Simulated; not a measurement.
# Timings for CH2AlSiSn: HF and r²SCAN

CH2AlSiSn has 6 atoms, and is taken here with a charge of −1 and with spin multiplicity 1. A run at the r²SCAN-D4/def2-SVPD level (116 basis functions) took 3.3 s, on 2 threads of an Arm Neoverse V2.

Neighbour distances include: Sn–Si 2.46 Å, Al–Sn 2.57 Å, Al–Si 2.69 Å, Si–C 1.80 Å. Single points, run with an electronic-structure code. Each one ran with 2 threads of an Arm Neoverse V2.

| Method | Basis | Energy (hartree) | HOMO–LUMO gap (eV) | Wall time | Notes |
| --- | --- | --- | --- | --- | --- |
| r²SCAN-D4 | def2-SVPD (116 functions) | −785.29438 | 0.82 | 3.3 s | no search from other starts; core potential |
| HF | STO-3G (52 functions) | −6526.11046 | – | 0.72 s |  |

No ratio is drawn from the two times, since the runs differ in settings. The highest filled level lies above zero in at least one run, where the extra charge is then held only by the finite basis.

The r²SCAN-D4/def2-SVPD run was launched with `dft run input.yaml --threads 2 --pin off --max-ram 4350MiB --events-out events.jsonl --progress --plain --runs-dir runs`.

Each time is the wall time of a single run on a host shared with other jobs, which makes it rough. The times of the program are those of a development build of December 2026. Unless noted, its times include a search for a lower state from other starts. Results belong to these settings; their convergence is not shown here.
